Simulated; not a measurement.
# How long does CCSD(T) take for C2H6BrIn?

C2H6BrIn has 10 atoms, and is taken here as neutral and with spin multiplicity 1. A run at the CCSD(T)/def2-TZVPP level (244 basis functions) needed 4.2 min, on 4 threads of an Arm Neoverse V2.

Neighbour distances include: In–Br 3.07 Å, In–C 2.15 to 2.18 Å, C–Br 1.98 Å, In–H 1.72 Å. Single points, run with an electronic-structure code. Settings: core potential. Each run used 4 threads of an Arm Neoverse V2.

| Method | Basis | Energy (hartree) | Correlation energy (hartree) | HOMO–LUMO gap (eV) | Dipole (D) | Wall time | Notes |
| --- | --- | --- | --- | --- | --- | --- | --- |
| PBE-D4 | def2-TZVPP (244 functions) | −2843.62453 | – | 3.92 | 1.76 | 2.6 s | also forces |
| r²SCAN-D4 | def2-TZVPP (244 functions) | −2844.12643 | – | 4.42 | 1.91 | 5.5 s | also forces |
| PBE0-D4 | def2-TZVPP (244 functions) | −2843.72747 | – | 5.79 | – | 3.6 s |  |
| ωB97M-V | def2-TZVPP (244 functions) | −2843.87117 | – | 9.38 | 1.95 | 14 s | also forces |
| ωB97X-V | def2-TZVPP (244 functions) | −2843.84201 | – | 9.80 | – | 9.0 s |  |
| B2PLYP | def2-TZVPP (244 functions) | −2843.44247 | – | – | – | 6.5 s | 15 frozen orbitals |
| MP2 | def2-QZVPP (465 functions) | −2842.36884 | −1.45780 | – | – | 23 s | 15 frozen orbitals |
| CCSD(T) | def2-TZVPP (244 functions) | −2841.84732 | −0.99080 | – | – | 4.2 min | 15 frozen orbitals |

On like hardware and at like settings, r²SCAN-D4/def2-TZVPP took about 2.2 times as long as PBE-D4/def2-TZVPP, and ωB97M-V/def2-TZVPP about 5.3 times. No ratio to PBE-D4/def2-TZVPP is drawn for the other higher levels, since the runs differ in settings.

The CCSD(T)/def2-TZVPP run was launched with `dft run in.yaml --threads 4 --pin off --events-out ev --progress --plain --max-ram 10444MiB`.

Each time is the wall time of a single run on a host shared with other jobs, which makes it rough. The times of the program are those of a development build of December 2026. Unless noted, its times include a search for a lower state from other starts. The results hold for the settings shown, and need not be converged.
